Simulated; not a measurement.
C3H9GeN: results and run times by method

C3H9GeN (SMILES C[CH](C)[Ge][NH2]) has 14 atoms, and is taken here as neutral and with spin multiplicity 1. A run at the CCSD(T)/def2-TZVPP level (298 basis functions) needed 5.3 min, on 8 threads of an Arm Neoverse V1.

Neighbour distances include: Ge–N 1.82 Å, Ge–C 2.02 Å, C–C 1.52 Å, N–H 1.01 Å. Single points, run with an electronic-structure code. Each one ran with 8 threads of an Arm Neoverse V1.

Method      Basis                       Energy (hartree)  Correlation energy (hartree)  HOMO–LUMO gap (eV)  Dipole (D)  Wall time  Notes
BLYP-D4     def2-TZVPP (298 functions)  −2251.55796       –                             2.74                –           2.0 s
revPBE-D4   def2-TZVPP (298 functions)  −2251.38539       –                             2.81                –           2.1 s
B97M-V      def2-TZVPP (298 functions)  −2251.16705       –                             3.13                –           8.5 s
r²SCAN-D4   def2-TZVPP (298 functions)  −2251.44948       –                             3.05                1.39        4.4 s      also forces
HSE06-D4    def2-TZVPP (298 functions)  −2251.08768       –                             3.82                –           3.2 s
PBE0-D4     def2-TZVPP (298 functions)  −2251.09836       –                             4.58                –           2.8 s
r²SCANh-D4  def2-TZVPP (298 functions)  −2251.43422       –                             3.73                –           4.7 s
PBE-QIDH    def2-TZVPP (298 functions)  −2250.73604       –                             –                   –           6.0 s      13 frozen orbitals
MP2         def2-QZVPP (587 functions)  −2250.07595       −1.30019                      –                   –           28 s       13 frozen orbitals
RPA@PBE     def2-TZVPP (298 functions)  −2250.26970       −1.60964                      –                   –           6.5 s      13 frozen orbitals
CCSD(T)     def2-TZVPP (298 functions)  −2249.79627       −1.07075                      –                   –           5.3 min    13 frozen orbitals

At the same numerical settings on the same kind of machine, PBE-QIDH/def2-TZVPP took about 2.9 times as long as BLYP-D4/def2-TZVPP, RPA@PBE/def2-TZVPP about 3.2 times and CCSD(T)/def2-TZVPP about 160 times. No ratio to BLYP-D4/def2-TZVPP is drawn for r²SCAN-D4/def2-TZVPP or MP2/def2-QZVPP, since the runs differ in settings.

The CCSD(T)/def2-TZVPP run was launched with:
    dft run in.yaml --threads 8 --pin off --events-out ev --progress --plain --max-ram 18278MiB

Times are wall-clock times, each measured once on a shared host, where other jobs can slow it. The times of the program are those of a development build of December 2026. Unless noted, its times include a search for a lower state from other starts. The results hold for the settings shown, and need not be converged.
